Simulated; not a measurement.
RbBr2: results and run times by method

RbBr2 has 3 atoms, and is taken here as neutral and with spin multiplicity 4, which need not be its ground state. A run at the CCSD(T)/def2-TZVPP level (136 basis functions) took 13 s, on 4 threads of an AMD EPYC 9R45 (Zen 5), building on an earlier run.

Neighbour distances: Br–Br 2.70 Å. No bond of normal length joins Rb and Br2, which come within 4.45 Å. Single points, run with an electronic-structure code. Settings: unrestricted; core potential; started from an earlier run. Each one ran with 4 threads of an AMD EPYC 9R45 (Zen 5).

Method      Basis                       Energy (hartree)  Correlation energy (hartree)  Wall time  Notes
LDA         def2-TZVP (129 functions)   −5165.12022       –                             0.80 s     no search from other starts
PBE-D4      def2-TZVP (129 functions)   −5171.57110       –                             1.4 s      no search from other starts
B97M-V      def2-TZVP (129 functions)   −5171.42535       –                             7.5 s      no search from other starts
r²SCAN-D4   def2-TZVP (129 functions)   −5172.31588       –                             3.3 s      no search from other starts
HF          def2-TZVP (129 functions)   −5168.57902       –                             1.1 s      no search from other starts
PBE0-D4     def2-TZVP (129 functions)   −5171.73476       –                             3.0 s
r²SCAN0-D4  def2-TZVP (129 functions)   −5172.29169       –                             4.5 s      no search from other starts
B2PLYP      def2-TZVP (129 functions)   −5171.47184       –                             3.4 s      18 frozen orbitals; no search from other starts
MP2         def2-TZVP (129 functions)   −5169.16098       −0.58195                      1.2 s      18 frozen orbitals; no search from other starts
RPA@PBE     def2-TZVP (129 functions)   −5169.47475       −0.95382                      1.6 s      18 frozen orbitals; no search from other starts
CCSD(T)     def2-TZVPP (136 functions)  −5169.24138       −0.66235                      13 s       18 frozen orbitals; no search from other starts

No ratio to PBE-D4/def2-TZVP is drawn for the higher levels, because of different settings or a start from an earlier run.

The CCSD(T)/def2-TZVPP run was launched with:
    dft run in.yaml --threads 4 --pin off --events-out ev --progress --plain --max-ram 3916MiB

Times are wall-clock times, each measured once on a host shared with other jobs, which makes it rough. The program was a development build of December 2026, and later builds may differ in speed. Unless noted, its times include a search for a lower state from other starts. The results hold for the settings shown, and need not be converged.
